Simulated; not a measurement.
# Timings for CoF4: PBE, B2PLYP and more

CoF4 (SMILES [F][Co]([F])([F])[F]) has 5 atoms, and is taken here as neutral and with spin multiplicity 6, which need not be its ground state. A geometry optimisation at the B2PLYP/x2c-TZVPPall level (188 basis functions) finished in 1.9 min, on 4 threads of an Arm Neoverse V1. Every run below took under five minutes.

Neighbour distances at the start: Co–F 1.72 to 1.74 Å. Geometry optimisations, run with an electronic-structure code. Settings: x2c-TZVPPall (188 functions); unrestricted.

| Method | Energy (hartree) | Wall time | Hardware | Notes |
| --- | --- | --- | --- | --- |
| PBE | −1792.66713 | 15 s | 4 threads, Arm Neoverse V2 |  |
| r²SCAN | −1793.07882 | 31 s | 4 threads, Arm Neoverse V2 |  |
| HF | −1790.10963 | 46 s | 4 threads, Arm Neoverse V2 |  |
| B3LYP | −1793.25929 | 20 s | 4 threads, Arm Neoverse V2 |  |
| BHLYP | −1792.97511 | 23 s | 4 threads, Arm Neoverse V2 |  |
| PBE0 | −1792.59836 | 22 s | 4 threads, Arm Neoverse V2 |  |
| B2PLYP | −1792.82038 | 1.9 min | 4 threads, Arm Neoverse V1 | 9 frozen orbitals |

No ratio to PBE is drawn for the higher levels, because of different hardware or possibly different numbers of steps.

The B2PLYP run was launched with `dft run input.yaml --threads 4 --pin off --max-ram 8192MiB --backend cpu --events-out ev --progress --plain --runs-dir out`.

Each time is the wall time of a single run on a shared host, where other jobs can slow it. The times of the program are those of a development build of December 2026. Unless noted, its times include a search for a lower state from other starts. Results belong to these settings; their convergence is not shown here.
